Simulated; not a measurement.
# C4H10SSi at 3 levels of theory: results, times and hardware

C4H10SSi (SMILES [SiH3]C1CCC1S) has 16 atoms, and is taken here as neutral and with spin multiplicity 1. A run at the CCSD(T)/def2-SVP level (142 basis functions) needed 25 s, on 2 threads of an Intel Xeon at 2.7 GHz.

Neighbour distances include: C–S 1.80 Å, Si–C 1.88 Å, C–C 1.54 to 1.55 Å, S–H 1.35 Å. Single points, computed with an electronic-structure code. Hardware for each run: 2 threads of an Intel Xeon at 2.7 GHz.

| Method | Basis | Energy (hartree) | Correlation energy (hartree) | Wall time | Notes |
| --- | --- | --- | --- | --- | --- |
| MP2 | def2-TZVPP (348 functions) | −844.78867 | −0.98902 | 15 s | 14 frozen orbitals |
| CCSD(T) | def2-SVP (142 functions) | −844.29549 | −0.90528 | 25 s | 14 frozen orbitals |

No ratio is drawn from the two times, since the runs differ in settings.

Another geometry was used too. Neighbour distances include: C–S 1.82 Å, Si–C 1.90 Å, C–C 1.53 to 1.54 Å, S–H 1.33 Å. Single point, computed with an electronic-structure code. Settings: def2-SVP (142 functions); no search from other starts. r²SCAN-D4 took 4.5 s on 2 threads of an Intel Xeon at 2.7 GHz. Result: energy −845.60771 hartree, HOMO–LUMO gap 5.78 eV.

The CCSD(T)/def2-SVP run was launched with `dft run input.yaml --threads 2 --pin off --max-ram 5220MiB --events-out events.jsonl --progress --plain --runs-dir runs`.

Times are wall-clock times, each measured once on a host shared with other jobs, which makes it rough. The program was a development build of December 2026, and later builds may differ in speed. Unless noted, its times include a search for a lower state from other starts. Results belong to these settings; their convergence is not shown here.
